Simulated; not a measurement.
# What LDA and CCSD(T) cost for C2H3B2Cl

C2H3B2Cl has 8 atoms, and is taken here as neutral and with spin multiplicity 1. A run at the CCSD(T)/def2-TZVPP level (208 basis functions) finished in 59 s, on 2 threads of an Arm Neoverse V2.

Neighbour distances include: C–Cl 1.78 Å, C–C 1.42 Å, B–C 1.37 to 1.59 Å, B–B 1.72 Å. Single points, run with an electronic-structure code. Hardware for each run: 2 threads of an Arm Neoverse V2.

| Method | Basis | Energy (hartree) | Correlation energy (hartree) | HOMO–LUMO gap (eV) | Dipole (D) | Wall time | Notes |
| --- | --- | --- | --- | --- | --- | --- | --- |
| LDA | def2-TZVPP (208 functions) | −585.12988 | – | 4.65 | – | 1.2 s |  |
| BLYP-D4 | def2-TZVPP (208 functions) | −587.84787 | – | 4.78 | – | 2.2 s |  |
| B97M-V | def2-TZVPP (208 functions) | −587.80961 | – | 5.48 | – | 9.0 s |  |
| r²SCAN-D4 | def2-TZVPP (208 functions) | −587.78804 | – | 5.36 | 1.77 | 5.0 s | also forces |
| HSE06-D4 | def2-TZVPP (208 functions) | −587.56815 | – | 6.19 | – | 3.1 s |  |
| LC-ωPBE | def2-TZVPP (208 functions) | −587.66086 | – | 11.91 | – | 2.6 s |  |
| PBE0-D4 | def2-TZVPP (208 functions) | −587.58436 | – | 6.97 | – | 2.8 s |  |
| PBE-QIDH | def2-TZVPP (208 functions) | −587.46841 | – | – | – | 5.5 s | 9 frozen orbitals |
| MP2 | def2-QZVPP (388 functions) | −587.08775 | −0.75703 | – | – | 16 s | 9 frozen orbitals |
| RPA@PBE | def2-TZVPP (208 functions) | −587.42380 | −1.15597 | – | – | 4.7 s | 9 frozen orbitals |
| CCSD(T) | def2-TZVPP (208 functions) | −587.08888 | −0.77641 | – | – | 59 s | 9 frozen orbitals |

At the same numerical settings on the same kind of machine, PBE-QIDH/def2-TZVPP took about 4.4 times as long as LDA/def2-TZVPP, RPA@PBE/def2-TZVPP about 3.7 times and CCSD(T)/def2-TZVPP about 47 times. No ratio to LDA/def2-TZVPP is drawn for r²SCAN-D4/def2-TZVPP or MP2/def2-QZVPP, since the runs differ in settings.

The CCSD(T)/def2-TZVPP run was launched with `dft run in.yaml --threads 2 --pin off --events-out ev --progress --plain --max-ram 4352MiB`.

Times are wall-clock times, each measured once on a shared host, where other jobs can slow it. The program was a development build of December 2026, and later builds may differ in speed. Unless noted, its times include a search for a lower state from other starts. Results belong to these settings; their convergence is not shown here.
